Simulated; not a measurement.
# The cost of calculations on BeAlH2I

BeAlH2I (SMILES [AlH2][Be][I]) has 5 atoms, and is taken here as neutral and with spin multiplicity 1. A run at the CCSD(T)/def2-TZVPP level (139 basis functions) finished in 19 s, on 2 threads of an Intel Xeon at 2.7 GHz. Every run below took under a minute.

Neighbour distances: Be–I 2.23 Å, Be–Al 2.30 Å, Al–H 1.58 Å. Single points, computed with an electronic-structure code. Hardware for each run: 2 threads of an Intel Xeon at 2.7 GHz.

| Method | Basis | Energy (hartree) | Wall time | Notes |
| --- | --- | --- | --- | --- |
| r²SCAN-D4 | def2-SVP (63 functions) | −556.07728 | 1.2 s | no search from other starts; core potential |
| HF | STO-3G (43 functions) | −7105.37770 | 0.67 s |  |

No cost ratio is given, since the runs differ in settings.

Another geometry was used too. Neighbour distances: Be–I 2.19 Å, Be–Al 2.31 Å, Al–H 1.59 Å. Single point, computed with an electronic-structure code. Settings: def2-TZVPP (139 functions); core potential. CCSD(T) (9 frozen orbitals) took 19 s on 2 threads of an Intel Xeon at 2.7 GHz. Result: energy −555.07645 hartree, correlation energy −0.64969 hartree.

The CCSD(T)/def2-TZVPP run was launched with `dft run input.yaml --threads 2 --pin off --max-ram 4350MiB --events-out events.jsonl --progress --plain --runs-dir runs`.

Each time is the wall time of a single run on a shared host, where other jobs can slow it. The program was a development build of December 2026, and later builds may differ in speed. Unless noted, its times include a search for a lower state from other starts. Results belong to these settings; their convergence is not shown here.
